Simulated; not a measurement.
What r²SCAN and LC-ωPBE cost for C3H6O3

C3H6O3 has 12 atoms, and is taken here with a charge of +1 and with spin multiplicity 2. A run at the LC-ωPBE/pcseg-2 level (264 basis functions) took 28 s, on 4 threads of an Arm Neoverse V2. Every run below took under a minute.

Neighbour distances: C–O 1.20 to 1.41 Å, C–C 1.51 to 1.53 Å, O–H 0.96 to 0.97 Å, C–H 1.09 to 1.11 Å. Single points, computed with an electronic-structure code. Each one ran with 4 threads of an Arm Neoverse V2.

Method   Basis                         Energy (hartree)  Wall time  Notes
r²SCAN   x2c-TZVPPall (270 functions)  −343.40650        14 s       unrestricted; scalar-relativistic; also forces
LC-ωPBE  pcseg-2 (264 functions)       −343.14350        28 s       restricted open-shell

No ratio is drawn from the two times, since the runs differ in settings.

The LC-ωPBE/pcseg-2 run was launched with:
    dft run in.yaml --threads 4 --pin off --events-out ev --progress --plain --max-ram 10444MiB

Each time is the wall time of a single run on a host shared with other jobs, which makes it rough. The program was a development build of December 2026, and later builds may differ in speed. Unless noted, its times include a search for a lower state from other starts. Results belong to these settings; their convergence is not shown here.
